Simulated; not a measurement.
# What PBE and r²SCAN cost for CrI3

The system is a crystal of composition CrI3. A relaxation of cell and atoms at the r²SCAN-D3(BJ) level (8 atoms, 5×5×5 k mesh) finished in 9.7 min, on 4 threads of an Arm Neoverse N1.

Starting cell: 8 atoms, space group R-3, edges of 7.701 Å, angles of 53°, 33.70 Å³ per atom. Relaxations of cell and atoms, computed with an electronic-structure code. Further output: populations and fields on a grid. Settings: a 5×5×5 k mesh; spin-polarised; total moment held.

| Method | Basis | Relaxed volume (Å³/atom) | Gap (eV) | Net moment (μB) | Wall time | Hardware |
| --- | --- | --- | --- | --- | --- | --- |
| PBE-D3(BJ) | PAW, 420 eV | 32.68 | 1.12 | 6.00 | 55 s | 4 threads, Intel Xeon Platinum 8488C (Sapphire Rapids) |
| r²SCAN-D3(BJ) | PAW, 500 eV | 34.28 | 1.36 | 6.00 | 9.7 min | 4 threads, Arm Neoverse N1 |

No cost ratio is given, since the runs differ in hardware and settings.

The r²SCAN-D3(BJ) run was launched with `dft run input.yaml --threads 4 --pin off --max-ram 9216MiB --backend cpu --events-out ev --progress --plain --runs-dir out`.

Each time is the wall time of a single run on a host shared with other jobs, which makes it rough. The times of the program are those of a development build of December 2026. With spin, its times can include a search for a lower state. Gaps are read on the k mesh, which can miss the band edges. Some runs may not have reached the lowest state. The results hold for the settings shown, and need not be converged.
